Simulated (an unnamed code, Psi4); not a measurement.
Li4H4: results and run times by method

Li4H4 has 8 atoms, and is taken here as neutral and with spin multiplicity 1. A run at the CCSD/def2-SVPD level (80 basis functions) finished in 16 s in Psi4, on 1 thread of an Intel Xeon Platinum 8488C (Sapphire Rapids).

Neighbour distances: Li–Li 2.44 to 2.93 Å, Li–H 1.56 to 1.60 Å. Single points, run with Psi4 1.11.

Method  Basis                     Energy (hartree)  Correlation energy (hartree)  HOMO–LUMO gap (eV)  Dipole (D)  Wall time  Hardware                                               Notes
HF      def2-SVPD (80 functions)  −32.09776         –                             10.33               0.04        3.0 s      1 thread, Intel Xeon Platinum 8488C (Sapphire Rapids)
PBE0    pcseg-2 (116 functions)   −32.40125         –                             5.88                0.06        26 s       1 thread, Intel Xeon 6975P-C (Granite Rapids)          also forces
B2PLYP  6-31G (44 functions)      −32.36482         –                             –                   –           10 s       1 thread, Intel Xeon Platinum 8259CL (Cascade Lake)    no frozen orbitals; density fitting for correlation
MP2     def2-SVPD (80 functions)  −32.21372         −0.11596                      –                   –           4.5 s      1 thread, Intel Xeon Platinum 8488C (Sapphire Rapids)  no frozen orbitals
CCSD    def2-SVPD (80 functions)  −32.24727         −0.14951                      –                   –           16 s       1 thread, Intel Xeon Platinum 8488C (Sapphire Rapids)  no frozen orbitals

On like hardware and at like settings, CCSD/def2-SVPD took about 3.6 times as long as MP2/def2-SVPD. MP2/def2-SVPD gives 78 % of the correlation energy of CCSD/def2-SVPD.

The starting geometry is the same as above. Geometry optimisations, run with the unnamed code. Settings: def2-TZVP (80 functions); no search from other starts.

Method   Energy (hartree)  HOMO–LUMO gap (eV)
PBE-D4   −32.40196         4.65
PBE0-D4  −32.42605         6.45

Neighbour distances at the start: Li–Li 2.47 to 2.58 Å, Li–H 1.64 to 1.67 Å. Geometry optimisation, computed with the unnamed code. Settings: def2-TZVP (80 functions); no search from other starts. r²SCAN-D4 result: energy −32.48265 hartree, HOMO–LUMO gap 5.36 eV, dipole 0.04 D.

The CCSD/def2-SVPD run was launched with:
    python h4li4.py

Times are wall-clock times, each measured once on a shared host, where other jobs can slow it. The results hold for the settings shown, and need not be converged.
